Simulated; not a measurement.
# What r²SCAN and PBE0 cost for CH4FGaSi

CH4FGaSi (SMILES F[SiH2][CH2][Ga]) has 8 atoms, and is taken here as neutral and with spin multiplicity 3, which need not be its ground state. A run at the PBE0/def2-TZVPD level (210 basis functions) took 32 s, on 2 threads of an Arm Neoverse V1.

Neighbour distances include: Ga–C 2.09 Å, Si–F 1.66 Å, Si–C 1.84 Å, Si–H 1.49 Å. Single point, computed with an electronic-structure code. Settings: def2-TZVPD (210 functions); unrestricted. PBE0 took 32 s on 2 threads of an Arm Neoverse V1. Result: energy −2354.22206 hartree.

Another geometry was used too. Neighbour distances include: Ga–C 2.16 Å, Si–F 1.63 Å, Si–C 1.88 Å, Si–H 1.47 Å. Single point, computed with an electronic-structure code. Settings: def2-SVP (98 functions); unrestricted; no search from other starts. r²SCAN-D4 took 6.3 s on 2 threads of an Arm Neoverse V1. Result: energy −2354.11235 hartree.

The PBE0/def2-TZVPD run was launched with `dft run input.yaml --threads 2 --pin off --max-ram 4350MiB --events-out events.jsonl --progress --plain --runs-dir runs`.

Each time is the wall time of a single run on a host shared with other jobs, which makes it rough. The program was a development build of December 2026, and later builds may differ in speed. Unless noted, its times include a search for a lower state from other starts. Results belong to these settings; their convergence is not shown here.
